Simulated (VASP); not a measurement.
# How long does HSE06 take for Mg15ZnO16?

The system is a periodic cell of composition Mg15ZnO16. A run at the HSE06 level (64 atoms, 1×1×1 k mesh) needed 4.7 min in VASP, on one NVIDIA H100 GPU and 1 MPI rank on an AMD EPYC 7R13 (Zen 3).

Cell: 64 atoms, space group Cmcm, edges of 8.435 Å, angles of 90°, 9.38 Å³ per atom. Single points with forces, stress and fields on a grid, computed with VASP 6.6.1. Settings: plane waves to 520 eV with PAW (Mg, O, Zn); no spin polarisation.

| Method | k mesh | Gap (eV) | Pressure (GPa) | Largest force (eV/Å) | Wall time | Hardware | Notes |
| --- | --- | --- | --- | --- | --- | --- | --- |
| PBEsol | 1×1×1 shifted | 5.14 | −0.4 | 0.049 | 34 min | 1 MPI rank, AMD EPYC 7R13 (Zen 3) | symmetry off |
| HSE06 | 1×1×1 | 6.18 | −1.6 | 0.052 | 4.7 min | 1 × NVIDIA H100 + 1 MPI rank, AMD EPYC 7R13 (Zen 3) | PRECFOCK = Fast |

No ratio is drawn from the two times, since the runs differ in hardware and settings. The time of HSE06 includes a first step with PBE, which took 66 s. A busy host probably lengthened the run of HSE06.

Each step of the HSE06 run was launched with `mpirun -np 1 vasp_gam > vasp.out`.

Times are wall-clock times, each measured once on a shared host, where other jobs can slow it. Other jobs may have used the GPU too. Gaps are read on the k mesh, which can miss the band edges. The 1×1×1 mesh is coarse, and a denser one would cost more. Results belong to these settings; their convergence is not shown here.
